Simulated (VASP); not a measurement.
Timings for LiCa7F16: PBE and r²SCAN

The system is a supercell of composition LiCa7F16 with a charge of −1 per cell. A run at the r²SCAN level (24 atoms, 3×3×3 k mesh) needed 20 min in VASP, with 1 MPI rank on an Intel Xeon Platinum 8488C (Sapphire Rapids).

Cell: 24 atoms, edges of 7.724 Å, angles of 60°, 13.58 Å³ per atom. Single points with forces and stress, computed with VASP 6.6.1. Settings: a 3×3×3 k mesh; no spin polarisation.

Method  Basis                          Largest force (eV/Å)  Wall time  Hardware                                                 Notes
PBE     PAW (Ca_sv, F, Li_sv), 650 eV  0.044                 5.2 min    1 MPI rank, AMD EPYC (Zen 5)                             also fields on a grid
r²SCAN  PAW (Ca_sv, F, Li_sv), 720 eV  0.011                 20 min     1 MPI rank, Intel Xeon Platinum 8488C (Sapphire Rapids)  also field gradients

No cost ratio is given, since the runs differ in hardware and settings. The time of r²SCAN includes a first step with PBE, which took 5.7 min.

Each step of the r²SCAN run was launched with:
    mpirun -np 1 vasp_std > vasp.out

Times are wall-clock times, each measured once on a host shared with other jobs, which makes it rough. The results hold for the settings shown, and need not be converged.
